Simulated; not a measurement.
# Timings for ZnSiH4O2: r²SCAN, CCSD(T) and more

ZnSiH4O2 has 8 atoms, and is taken here as neutral and with spin multiplicity 1. A run at the CCSD(T)/def2-SVP level (97 basis functions) finished in 9.0 s, on 2 threads of an Arm Neoverse V2. Every run below took under ten seconds.

Neighbour distances include: Zn–O 1.83 Å, Si–O 1.69 Å, O–O 1.48 Å, Zn–H 1.52 Å. Single points, computed with an electronic-structure code. Each one ran with 2 threads of an Arm Neoverse V2.
- MP2 (def2-TZVPP, 224 functions; 12 frozen orbitals): 5.4 s; energy −2220.23943 hartree, correlation energy −1.44842 hartree
- CCSD(T) (def2-SVP, 97 functions; 12 frozen orbitals): 9.0 s; energy −2219.13034 hartree, correlation energy −0.88116 hartree

No cost ratio is given, since the runs differ in settings.

Another geometry was used too. Neighbour distances include: Zn–O 1.71 Å, Si–O 1.63 Å, O–O 1.40 Å, Zn–H 1.46 Å. Single point, run with an electronic-structure code. Settings: def2-SVP (97 functions); no search from other starts. r²SCAN-D4 took 1.7 s on 2 threads of an Arm Neoverse V2. Result: energy −2221.05184 hartree, HOMO–LUMO gap 4.03 eV.

The CCSD(T)/def2-SVP run was launched with `dft run input.yaml --threads 2 --pin off --max-ram 5220MiB --events-out events.jsonl --progress --plain --runs-dir runs`.

Times are wall-clock times, each measured once on a shared host, where other jobs can slow it. The program was a development build of December 2026, and later builds may differ in speed. Unless noted, its times include a search for a lower state from other starts. The results hold for the settings shown, and need not be converged.
